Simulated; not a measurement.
# How long does HSE06 take for W23Se48?

The system is a supercell of composition W23Se48 with a charge of −3 per cell. A run at the HSE06 level (71 atoms, 1×1×1 shifted k mesh) needed 3.5 min, on one NVIDIA H100 GPU and 4 threads of an AMD EPYC 7R13 (Zen 3), building on an earlier run. Every run below took under five minutes.

Cell: 71 atoms, edges of 11.258, 11.258 and 12.826 Å, angles of 90°, 90° and 120°, 19.83 Å³ per atom. Single points with forces, computed with an electronic-structure code. Settings: spin-polarised; total moment held. Each run used one NVIDIA H100 GPU and 4 threads of an AMD EPYC 7R13 (Zen 3).

| Method | Basis | k mesh | Gap (eV) | Largest force (eV/Å) | Net moment (μB) | Wall time | Notes |
| --- | --- | --- | --- | --- | --- | --- | --- |
| PBE | PAW (an earlier set), 420 eV | 2×2×2 shifted | 0.10 | 0.210 | 1.00 | 44 s | started from an earlier run; also populations, field gradients and analysis of states |
| r²SCAN | PAW (an earlier set), 500 eV | 2×2×2 shifted | 0.25 | 0.549 | 1.00 | 28 s |  |
| HSE06 | PAW (an earlier set), 420 eV | 1×1×1 shifted | – | 0.581 | – | 3.5 min | started from an earlier run; also populations, field gradients and analysis of states |

No ratio to PBE is drawn for r²SCAN or HSE06, since the runs differ in settings. At one k point in this cell, the results of HSE06 may be off.

Times are wall-clock times, each measured once on a shared host, where other jobs can slow it. Other jobs may have used the GPU too. The program was a development build of December 2026, and later builds may differ in speed. With spin, its times can include a search for a lower state. Gaps lie between the cell's highest filled and lowest empty level on the k mesh. Results belong to these settings; their convergence is not shown here.
